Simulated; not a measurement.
# How long does r²SCAN take for SiP2NH7?

SiP2NH7 (SMILES NPP[SiH3]) has 11 atoms, and is taken here as neutral and with spin multiplicity 1. A run at the r²SCAN-D4/def2-SVP level (103 basis functions) needed 2.3 s, on 2 threads of an Arm Neoverse V1.

Neighbour distances include: P–P 2.19 Å, Si–P 2.24 Å, P–N 1.70 Å, P–H 1.39 to 1.40 Å. Single points, computed with an electronic-structure code. Each one ran with 2 threads of an Arm Neoverse V1.

| Method | Basis | Energy (hartree) | Wall time | Notes |
| --- | --- | --- | --- | --- |
| r²SCAN-D4 | def2-SVP (103 functions) | −1030.69647 | 2.3 s | no search from other starts |
| HF | STO-3G (39 functions) | −1017.24544 | 0.21 s |  |

No cost ratio is given, since the runs differ in settings.

The r²SCAN-D4/def2-SVP run was launched with `dft run input.yaml --threads 2 --pin off --max-ram 4350MiB --events-out events.jsonl --progress --plain --runs-dir runs`.

Times are wall-clock times, each measured once on a shared host, where other jobs can slow it. The times of the program are those of a development build of December 2026. Unless noted, its times include a search for a lower state from other starts. The results hold for the settings shown, and need not be converged.
